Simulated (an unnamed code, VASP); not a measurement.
# How long does r²SCAN take for WB2N4?

The system is a periodic cell of composition WB2N4. A relaxation of cell and atoms at the r²SCAN+rVV10 level (7 atoms, 6×6×8 k mesh) finished in 3.2 min in the unnamed code, on 4 threads of an Arm Neoverse V1.

Starting cell: 7 atoms, edges of 5.787, 5.787 and 2.740 Å, angles of 90.2°, 90.2° and 51.4°, 10.24 Å³ per atom. Relaxation of cell and atoms, run with the unnamed code. Settings: plane waves to 500 eV with PAW; a 6×6×8 k mesh; no spin polarisation. r²SCAN+rVV10 took 3.2 min on 4 threads of an Arm Neoverse V1. Result: relaxed volume 10.20 Å³/atom, no gap.

The cell is the same as at the start above. Single point with forces and stress, computed with VASP 6.6.1. Settings: plane waves to 520 eV with PAW (B, N, W_sv); a 6×6×6 k mesh; no spin polarisation; PBEsol. Result: no gap, pressure 0.5 GPa, largest force 0.055 eV/Å.

A busy host probably lengthened the run of PBEsol.

The r²SCAN+rVV10 run was launched with `dft run input.yaml --threads 4 --pin off --max-ram 4608MiB --backend cpu --events-out ev --progress --plain --runs-dir out`.

Each time is the wall time of a single run on a shared host, where other jobs can slow it. The unnamed code was a development build of December 2026, and later builds may differ in speed. Results belong to these settings; their convergence is not shown here.
